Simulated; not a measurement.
# How long does CCSD(T) take for Pb3Te2?

Pb3Te2 has 5 atoms, and is taken here with a charge of +1 and with spin multiplicity 2. A run at the CCSD(T)/def2-SVP level (130 basis functions) needed 7.9 min, on 4 threads of an AMD EPYC, building on an earlier run.

Neighbour distances: Pb–Te 2.85 to 3.00 Å. Single points, computed with an electronic-structure code. Settings: unrestricted; no search from other starts; core potential; started from an earlier run. Each run used 4 threads of an AMD EPYC.

| Method | Basis | Energy (hartree) | Correlation energy (hartree) | Wall time | Notes |
| --- | --- | --- | --- | --- | --- |
| LDA | def2-TZVP (250 functions) | −1113.12478 | – | 17 s |  |
| PBE-D4 | def2-TZVP (250 functions) | −1114.76269 | – | 26 s | also forces |
| r²SCAN-D4 | def2-TZVP (250 functions) | −1115.13979 | – | 95 s |  |
| HSE06-D4 | def2-TZVP (250 functions) | −1114.68798 | – | 3.6 min |  |
| PBE0-D4 | def2-TZVP (250 functions) | −1114.69136 | – | 3.4 min |  |
| MP2 | def2-TZVP (250 functions) | −1111.58355 | −2.07325 | 2.2 min | 20 frozen orbitals |
| CCSD(T) | def2-SVP (130 functions) | −1110.00625 | −0.52889 | 7.9 min | 20 frozen orbitals |

No ratio to PBE-D4/def2-TZVP is drawn for the higher levels, since the runs differ in settings.

The CCSD(T)/def2-SVP run was launched with `dft run in.yaml --threads 4 --pin off --events-out ev --progress --plain --max-ram 4787MiB`.

Each time is the wall time of a single run on a host shared with other jobs, which makes it rough. The times of the program are those of a development build of December 2026. The results hold for the settings shown, and need not be converged.
